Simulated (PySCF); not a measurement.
# C4H6O: results and run times by method

C4H6O (SMILES C1=COCC1) has 11 atoms, and is taken here as neutral and with spin multiplicity 3, which need not be its ground state. A run at the B2PLYP/def2-SVP level (100 basis functions) needed 38 s in PySCF, on 1 thread of an AMD EPYC 7R43 (Zen 3). Every run below took under five minutes.

Neighbour distances: C–O 1.36 to 1.43 Å, C–C 1.32 to 1.54 Å, C–H 1.07 to 1.09 Å. Single points, computed with PySCF 2.14.0. Settings: unrestricted.

| Method | Basis | Energy (hartree) | Dipole (D) | Wall time | Hardware | Notes |
| --- | --- | --- | --- | --- | --- | --- |
| PBE | def2-SVP (100 functions) | −230.61200 | 1.64 | 57 s | 1 thread, Arm Neoverse V2 |  |
| revPBE | def2-SVP (100 functions) | −230.83351 | 1.61 | 61 s | 1 thread, Arm Neoverse V2 |  |
| TPSS | def2-SVP (100 functions) | −230.94478 | 1.66 | 2.6 min | 1 thread, Arm Neoverse V2 |  |
| r²SCAN | def2-SVP (100 functions) | −230.76985 | 1.74 | 2.4 min | 1 thread, Arm Neoverse V2 |  |
| HF | 3-21G (57 functions) | −228.37991 | 2.18 | 1.2 s | 1 thread, AMD EPYC 7R43 (Zen 3) |  |
| B3LYP | def2-SVP (100 functions) | −230.90045 | 1.72 | 55 s | 1 thread, Arm Neoverse V2 |  |
| M06-2X | def2-SVP (100 functions) | −230.78177 | 1.83 | 2.3 min | 1 thread, Arm Neoverse V2 |  |
| PBE0 | def2-SVP (100 functions) | −230.63685 | 1.77 | 58 s | 1 thread, Arm Neoverse V2 |  |
| B2PLYP | def2-SVP (100 functions) | −230.64636 | – | 38 s | 1 thread, AMD EPYC 7R43 (Zen 3) | 5 frozen orbitals |

At the same numerical settings on the same kind of machine, r²SCAN/def2-SVP took about 2.5 times as long as PBE/def2-SVP, and PBE0/def2-SVP about as long. No ratio to PBE/def2-SVP is drawn for B2PLYP/def2-SVP, since the runs differ in hardware.

The B2PLYP/def2-SVP run was launched with `OMP_NUM_THREADS=1 python input.py`.

Times are wall-clock times, each measured once on a host shared with other jobs, which makes it rough. The results hold for the settings shown, and need not be converged.
